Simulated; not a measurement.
How long does r²SCAN take for GdS2?

The system is a crystal of composition GdS2. A run at the r²SCAN level (3 atoms, 10×10×6 k mesh) needed 46 s, on 2 threads of an Arm Neoverse V1. Every run below took under a minute.

Cell: 3 atoms, space group P-3m1, edges of 4.131, 4.131 and 5.912 Å, angles of 90°, 90° and 120°, 29.13 Å³ per atom. Single points with forces, stress and populations, run with an electronic-structure code. Settings: a 10×10×6 k mesh; spin-polarised. Each run used 2 threads of an Arm Neoverse V1.

Method  Basis        Gap (eV)  Pressure (GPa)  Largest force (eV/Å)  Net moment (μB)  Wall time  Notes
PBE     PAW, 420 eV  none      0.0             0.006                 6.00             15 s
r²SCAN  PAW, 500 eV  none      −0.1            0.065                 6.00             46 s       also fields on a grid

No cost ratio is given, since the runs differ in settings.

The r²SCAN run was launched with:
    dft run input.yaml --threads 2 --pin off --max-ram 2662MiB --backend cpu --events-out ev --progress --plain --runs-dir out

Times are wall-clock times, each measured once on a host shared with other jobs, which makes it rough. The times of the program are those of a development build of December 2026. With spin, its times can include a search for a lower state. Results belong to these settings; their convergence is not shown here.
